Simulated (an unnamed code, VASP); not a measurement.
# How long does r²SCAN take for BaCdCl4?

The system is a crystal of composition BaCdCl4. A relaxation of cell and atoms at the r²SCAN+rVV10 level (6 atoms, 6×6×6 k mesh) needed 69 s in the unnamed code, on 2 threads of an AMD EPYC 7R13 (Zen 3).

Starting cell: 6 atoms, space group R-3m, edges of 8.019 Å, angles of 36.2°, 26.85 Å³ per atom. Relaxation of cell and atoms, computed with the unnamed code. Settings: plane waves to 500 eV with PAW; a 6×6×6 k mesh; no spin polarisation. r²SCAN+rVV10 took 69 s on 2 threads of an AMD EPYC 7R13 (Zen 3). Result: relaxed volume 27.36 Å³/atom, gap 3.04 eV.

The cell is the same as at the start above. Single point with forces and stress, run with VASP 6.6.1. Settings: plane waves to 500 eV with PAW (Ba_sv, Cd, Cl); a 6×6×6 k mesh; no spin polarisation; PBEsol. Result: gap 2.45 eV, pressure 0.5 GPa, largest force 0.055 eV/Å.

The r²SCAN+rVV10 run was launched with `dft run input.yaml --threads 2 --pin off --max-ram 20275MiB --backend cpu --events-out ev --progress --plain --runs-dir out`.

Times are wall-clock times, each measured once on a shared host, where other jobs can slow it. The unnamed code was a development build of December 2026, and later builds may differ in speed. Gaps are read on the k mesh, which can miss the band edges. The results hold for the settings shown, and need not be converged.
